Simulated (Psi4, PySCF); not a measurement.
# What MP3 cost for CH3ClSi

CH3ClSi (SMILES [SiH3][C]Cl) has 6 atoms, and is taken here as neutral and with spin multiplicity 3, which need not be its ground state. A run at the MP3/jun-cc-pVDZ level (77 basis functions) needed 27 s in Psi4, on 1 thread of an AMD EPYC 7R43 (Zen 3).

Neighbour distances: C–Cl 1.63 Å, Si–C 1.84 Å, Si–H 1.46 to 1.47 Å. Single points, run with Psi4 1.11. Settings: unrestricted. Each one ran with 1 thread of an AMD EPYC 7R43 (Zen 3).
- MP2 (pcseg-1, 65 functions; 11 frozen orbitals): 8.7 s; energy −788.19282 hartree, correlation energy −0.30996 hartree
- MP3 (jun-cc-pVDZ, 77 functions; 11 frozen orbitals; fitted SCF): 27 s; energy −788.32196 hartree, correlation energy −0.36294 hartree

No cost ratio is given, since the runs differ in settings.

The geometry is the same as above. Single points, computed with PySCF 2.14.0. Settings: unrestricted. Hardware for each run: 1 thread of an Intel Xeon 6975P-C (Granite Rapids).
- OPBE-D3(0) (BFD-VTZ, 126 functions; density fitting with cc-pvdz-jkfit; core potential): energy −26.39909 hartree, dipole 0.53 D
- CCSD(T) (STO-6G, 26 functions; 11 frozen orbitals): energy −785.41066 hartree, correlation energy −0.09856 hartree

The MP3/jun-cc-pVDZ run was launched with `psi4 --qcschema ch3clsi.json -n 1 --memory 1600MB`.

Each time is the wall time of a single run on a host shared with other jobs, which makes it rough. The results hold for the settings shown, and need not be converged.
